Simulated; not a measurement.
# The cost of calculations on CH3SSi2

CH3SSi2 has 7 atoms, and is taken here with a charge of −1 and with spin multiplicity 1. A run at the CCSD(T)/def2-TZVPPD level (235 basis functions) took 2.3 min, on 2 threads of an Arm Neoverse V1.

Neighbour distances: Si–Si 2.19 Å, C–S 1.53 Å, Si–H 1.50 to 1.54 Å. No bond of normal length joins CS and Si2H3, which come within 3.15 Å. Single points, computed with an electronic-structure code. Settings: def2-TZVPPD (235 functions). Each one ran with 2 threads of an Arm Neoverse V1.

| Method | Energy (hartree) | Correlation energy (hartree) | HOMO–LUMO gap (eV) | Wall time | Notes |
| --- | --- | --- | --- | --- | --- |
| PBE-D4 | −1016.52965 | – | – | 6.0 s |  |
| r²SCAN-D4 | −1016.92905 | – | – | 12 s |  |
| B3LYP-D4 | −1017.10831 | – | – | 6.5 s |  |
| PBE0-D4 | −1016.60128 | – | 2.61 | 6.5 s |  |
| ωB97M-V | −1016.94634 | – | – | 21 s |  |
| CCSD(T) | −1015.58227 | −0.66581 | – | 2.3 min | 16 frozen orbitals |

On like hardware and at like settings, r²SCAN-D4 took about 1.9 times as long as PBE-D4, ωB97M-V about 3.5 times and CCSD(T) about 23 times.

The CCSD(T) run was launched with `dft run in.yaml --threads 2 --pin off --events-out ev --progress --plain --max-ram 4352MiB`.

Each time is the wall time of a single run on a host shared with other jobs, which makes it rough. The times of the program are those of a development build of December 2026. Unless noted, its times include a search for a lower state from other starts. Results belong to these settings; their convergence is not shown here.
